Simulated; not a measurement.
# How long does r²SCAN take for C2H5FO3?

C2H5FO3 (SMILES OC(O)OCF) has 11 atoms, and is taken here as neutral and with spin multiplicity 1. A run at the r²SCAN-D4/def2-SVP level (109 basis functions) needed 3.3 s, on 2 threads of an Intel Xeon at 2.5 GHz (Skylake/Cascade Lake). Every run below took under ten seconds.

Neighbour distances: C–F 1.37 Å, C–O 1.36 to 1.43 Å, O–H 0.96 to 0.97 Å, C–H 1.09 to 1.10 Å. Single points, computed with an electronic-structure code. Each run used 2 threads of an Intel Xeon at 2.5 GHz (Skylake/Cascade Lake).

| Method | Basis | Energy (hartree) | Wall time | Notes |
| --- | --- | --- | --- | --- |
| r²SCAN-D4 | def2-SVP (109 functions) | −404.22233 | 3.3 s | no search from other starts |
| HF | STO-3G (35 functions) | −397.26505 | 0.41 s |  |

No cost ratio is given, since the runs differ in settings.

The r²SCAN-D4/def2-SVP run was launched with `dft run input.yaml --threads 2 --pin off --max-ram 4350MiB --events-out events.jsonl --progress --plain --runs-dir runs`.

Each time is the wall time of a single run on a host shared with other jobs, which makes it rough. The program was a development build of December 2026, and later builds may differ in speed. Unless noted, its times include a search for a lower state from other starts. Results belong to these settings; their convergence is not shown here.
